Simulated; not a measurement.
# How long does CCSD(T) take for CH5NSi?

CH5NSi has 8 atoms, and is taken here as neutral and with spin multiplicity 1. A run at the CCSD(T)/def2-TZVPP level (174 basis functions) needed 19 s, on 2 threads of an Arm Neoverse V2. Every run below took under a minute.

Neighbour distances include: Si–N 1.77 Å, C–N 1.31 Å, Si–H 1.48 to 1.49 Å, N–H 1.02 Å. Single points, run with an electronic-structure code. Settings: def2-TZVPP (174 functions). Each run used 2 threads of an Arm Neoverse V2.

| Method | Energy (hartree) | Correlation energy (hartree) | HOMO–LUMO gap (eV) | Wall time | Notes |
| --- | --- | --- | --- | --- | --- |
| PBE-D4 | −385.05014 | – | – | 1.3 s |  |
| r²SCAN-D4 | −385.23798 | – | – | 2.5 s |  |
| B3LYP-D4 | −385.36190 | – | – | 1.6 s |  |
| PBE0-D4 | −385.08693 | – | 5.09 | 1.6 s |  |
| ωB97M-V | −385.25814 | – | – | 5.5 s |  |
| CCSD(T) | −384.68393 | −0.53953 | – | 19 s | 7 frozen orbitals |

At the same numerical settings on the same kind of machine, r²SCAN-D4 took about 1.9 times as long as PBE-D4, ωB97M-V about 4.2 times and CCSD(T) about 14 times.

The CCSD(T) run was launched with `dft run in.yaml --threads 2 --pin off --events-out ev --progress --plain --max-ram 4352MiB`.

Times are wall-clock times, each measured once on a host shared with other jobs, which makes it rough. The times of the program are those of a development build of December 2026. Unless noted, its times include a search for a lower state from other starts. The results hold for the settings shown, and need not be converged.
